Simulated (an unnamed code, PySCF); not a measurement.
# Timings for C2H9AlO3Zn: PBE and more

C2H9AlO3Zn has 16 atoms, and is taken here as neutral and with spin multiplicity 1.

Neighbour distances include: Zn–Al 2.71 Å, Zn–O 1.96 Å, Zn–C 1.95 to 2.19 Å, Al–O 1.72 to 1.82 Å. Single points, computed with the unnamed code. Settings: def2-TZVPP.

| Method | Energy (hartree) | Dipole (D) | Wall time | Hardware | Notes |
| --- | --- | --- | --- | --- | --- |
| PBE-D4 | −2328.71423 | 0.86 | 2.4 s | 8 threads, Intel Xeon Platinum 8488C (Sapphire Rapids) | also forces |
| r²SCAN-D4 | −2329.27728 | 0.87 | 3.8 s | 8 threads, Intel Xeon Platinum 8488C (Sapphire Rapids) | also forces |
| B3LYP-D4 | −2329.56866 | 0.90 | 5.5 s | 8 threads, Intel Xeon Platinum 8488C (Sapphire Rapids) | also forces |
| PBE0-D4 | −2328.77077 | 0.84 | 5.4 s | 8 threads, Intel Xeon Platinum 8488C (Sapphire Rapids) | also forces |
| ωB97M-V | −2329.24068 | 0.86 | 10 s | 8 threads, Intel Xeon Platinum 8488C (Sapphire Rapids) | also forces |
| B2PLYP | −2328.95196 | – | 2.9 s | 1 × NVIDIA H100 + 2 threads, AMD EPYC 7R13 (Zen 3) |  |
| MP2 | −2327.64290 | – | 2.0 s | 1 × NVIDIA H100 + 2 threads, AMD EPYC 7R13 (Zen 3) |  |
| CCSD(T) | −2327.65762 | – | 18 s | 1 × NVIDIA H100 + 2 threads, AMD EPYC 7R13 (Zen 3) |  |

With matching settings and hardware, r²SCAN-D4 took about 1.6 times as long as PBE-D4, and ωB97M-V about 4.2 times. No ratio to PBE-D4 is drawn for B2PLYP, MP2 or CCSD(T), since the runs differ in hardware and settings.

The geometry is the same as above. Single points, computed with PySCF 2.14.0. Settings: def2-TZVPP (387 functions); density fitting. Each run used 4 threads of an Intel Xeon 6975P-C (Granite Rapids).

| Method | Energy (hartree) | HOMO–LUMO gap (eV) | Dipole (D) | Notes |
| --- | --- | --- | --- | --- |
| PBE-D4 | −2328.71443 | 5.35 | 0.86 |  |
| r²SCAN-D4 | −2329.27744 | 6.14 | 0.86 |  |
| PBE0-D4 | −2328.77088 | 7.53 | 0.84 |  |
| PBE-QIDH | −2328.46337 | – | – | 15 frozen orbitals |

The PBE-QIDH run was launched with `python input.py`.

Each time is the wall time of a single run on a shared host, where other jobs can slow it. Other jobs may have used the GPU too. The unnamed code was a development build of December 2026, and later builds may differ in speed. Unless noted, its times include a search for a lower state from other starts. Results belong to these settings; their convergence is not shown here.
